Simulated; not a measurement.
# The cost of calculations on C4H7NSSi

C4H7NSSi (SMILES Nc1ccsc1[SiH3]) has 14 atoms, and is taken here as neutral and with spin multiplicity 1. A run at the CCSD(T)/def2-SVP level (141 basis functions) took 29 s, on 2 threads of an Intel Xeon Platinum 8488C (Sapphire Rapids).

Neighbour distances include: C–S 1.72 to 1.75 Å, Si–C 1.86 Å, C–N 1.39 Å, C–C 1.38 to 1.44 Å. Single points, run with an electronic-structure code. Hardware for each run: 2 threads of an Intel Xeon Platinum 8488C (Sapphire Rapids).

| Method | Basis | Energy (hartree) | Correlation energy (hartree) | HOMO–LUMO gap (eV) | Dipole (D) | Wall time | Notes |
| --- | --- | --- | --- | --- | --- | --- | --- |
| PBE0 | def2-SVPD (207 functions) | −898.20428 | – | 5.30 | 2.17 | 8.4 s | also forces |
| MP2 | def2-TZVPP (337 functions) | −897.69066 | −1.15070 | – | – | 17 s | 15 frozen orbitals |
| CCSD(T) | def2-SVP (141 functions) | −897.08809 | −1.02528 | – | – | 29 s | 15 frozen orbitals |

No ratio to PBE0/def2-SVPD is drawn for MP2/def2-TZVPP or CCSD(T)/def2-SVP, since the runs differ in settings.

Another geometry was used too. Neighbour distances include: C–S 1.72 to 1.74 Å, Si–C 1.87 Å, C–N 1.38 Å, C–C 1.35 to 1.42 Å. Single point, computed with an electronic-structure code. Settings: def2-SVP (141 functions); no search from other starts. r²SCAN-D4 took 3.3 s on 2 threads of an Intel Xeon Platinum 8488C (Sapphire Rapids). Result: energy −898.52007 hartree, HOMO–LUMO gap 3.90 eV.

The CCSD(T)/def2-SVP run was launched with `dft run input.yaml --threads 2 --pin off --max-ram 5220MiB --events-out events.jsonl --progress --plain --runs-dir runs`.

Times are wall-clock times, each measured once on a host shared with other jobs, which makes it rough. The times of the program are those of a development build of December 2026. Unless noted, its times include a search for a lower state from other starts. The results hold for the settings shown, and need not be converged.
